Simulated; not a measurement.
# The cost of calculations on MgSiNH4

MgSiNH4 (SMILES [MgH][N-][SiH3]) has 7 atoms, and is taken here with a charge of −1 and with spin multiplicity 1. A run at the CCSD(T)/def2-TZVPPD level (188 basis functions) took 17 s, on 2 threads of an AMD EPYC 9R45 (Zen 5). Every run below took under a minute.

Neighbour distances: Si–N 1.64 Å, Mg–N 1.82 Å, Si–H 1.53 Å, Mg–H 1.74 Å. Single points, computed with an electronic-structure code. Settings: def2-TZVPPD (188 functions). Each run used 2 threads of an AMD EPYC 9R45 (Zen 5).

| Method | Energy (hartree) | Correlation energy (hartree) | HOMO–LUMO gap (eV) | Wall time | Notes |
| --- | --- | --- | --- | --- | --- |
| PBE-D4 | −546.43905 | – | – | 0.70 s |  |
| r²SCAN-D4 | −546.69747 | – | – | 1.3 s |  |
| B3LYP-D4 | −546.84349 | – | – | 1.1 s |  |
| PBE0-D4 | −546.48459 | – | 3.89 | 1.0 s |  |
| ωB97M-V | −546.71843 | – | – | 3.0 s |  |
| CCSD(T) | −545.97021 | −0.62493 | – | 17 s | 7 frozen orbitals |

On like hardware and at like settings, ωB97M-V took about 2.3 times as long as r²SCAN-D4, and CCSD(T) about 13 times.

The CCSD(T) run was launched with `dft run in.yaml --threads 2 --pin off --events-out ev --progress --plain --max-ram 4352MiB`.

Times are wall-clock times, each measured once on a host shared with other jobs, which makes it rough. The times of the program are those of a development build of December 2026. Unless noted, its times include a search for a lower state from other starts. The results hold for the settings shown, and need not be converged.
